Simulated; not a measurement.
# The cost of calculations on C26H16F6O8S4

C26H16F6O8S4 has 60 atoms, and is taken here with a charge of −1 and with spin multiplicity 2. A run at the PBE0-D4/def2-SVP level (712 basis functions) needed 22 s, on one NVIDIA H100 GPU and 4 threads of an AMD EPYC 7R13 (Zen 3).

Neighbour distances include: C–S 1.73 to 1.75 Å, C–F 1.35 Å, C–O 1.35 to 1.43 Å, C–C 1.38 to 1.52 Å. Single points, run with an electronic-structure code. Settings: def2-SVP (712 functions); unrestricted; no search from other starts; density fitting. Each one ran with one NVIDIA H100 GPU and 4 threads of an AMD EPYC 7R13 (Zen 3).
- PBE-D4 (started from an earlier run): 8.0 s; energy −3788.89662 hartree
- PBE0-D4: 22 s; energy −3789.05324 hartree

No cost ratio is given, since the runs differ in settings. The highest filled level lies above zero in at least one run, where the extra charge is then held only by the finite basis.

The PBE0-D4 run was launched with `dft run in.yaml --threads 4 --pin off --events-out ev --progress --plain --max-ram 41984MiB --backend cuda --devices 0, --max-vram 37GiB`.

Times are wall-clock times, each measured once on a shared host, where other jobs can slow it. Other jobs may have used the GPU too. The times of the program are those of a development build of December 2026. Results belong to these settings; their convergence is not shown here.
